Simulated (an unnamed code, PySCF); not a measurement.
# Timings for C7H7N2: r²SCAN, CCSD(T) and more

C7H7N2 (SMILES Cc1cccc(C#N)[nH+]1) has 16 atoms, and is taken here with a charge of +1 and with spin multiplicity 1. A run at the CCSD(T)/def2-SVP level (161 basis functions) needed 62 s in the unnamed code, on 4 threads of an Arm Neoverse V1.

Neighbour distances: C–N 1.16 to 1.37 Å, C–C 1.39 to 1.49 Å, N–H 1.02 Å, C–H 1.09 to 1.10 Å. Single points, run with the unnamed code. Each run used 4 threads of an Arm Neoverse V1.
- MP2 (def2-TZVPP, 377 functions; 9 frozen orbitals): 15 s; energy −379.42703 hartree, correlation energy −1.47297 hartree
- CCSD(T) (def2-SVP, 161 functions; 9 frozen orbitals): 62 s; energy −378.85393 hartree, correlation energy −1.31998 hartree

No ratio is drawn from the two times, since the runs differ in settings.

Another geometry was used too. Neighbour distances: C–N 1.14 to 1.35 Å, C–C 1.38 to 1.48 Å, N–H 1.02 Å, C–H 1.08 to 1.09 Å. NMR calculation with field gradients, run with PySCF 2.14.0 (with in-house routines). Settings: 6-31++G** (204 functions); density fitting; LC-ωPBE. Result: mean C shielding 82.3 ppm, mean H shielding 25.16 ppm, HOMO–LUMO gap 10.06 eV.

Neighbour distances: C–N 1.14 to 1.35 Å, C–C 1.38 to 1.48 Å, N–H 1.02 Å, C–H 1.08 to 1.09 Å. Single point, computed with the unnamed code. Settings: def2-SVP (161 functions); no search from other starts. r²SCAN-D4 took 2.4 s on 4 threads of an Arm Neoverse V1. Result: energy −379.69908 hartree.

The CCSD(T)/def2-SVP run was launched with `dft run input.yaml --threads 4 --pin off --max-ram 7830MiB --events-out events.jsonl --progress --plain --runs-dir runs`.

Each time is the wall time of a single run on a shared host, where other jobs can slow it. The unnamed code was a development build of December 2026, and later builds may differ in speed. Unless noted, its times include a search for a lower state from other starts. The results hold for the settings shown, and need not be converged.
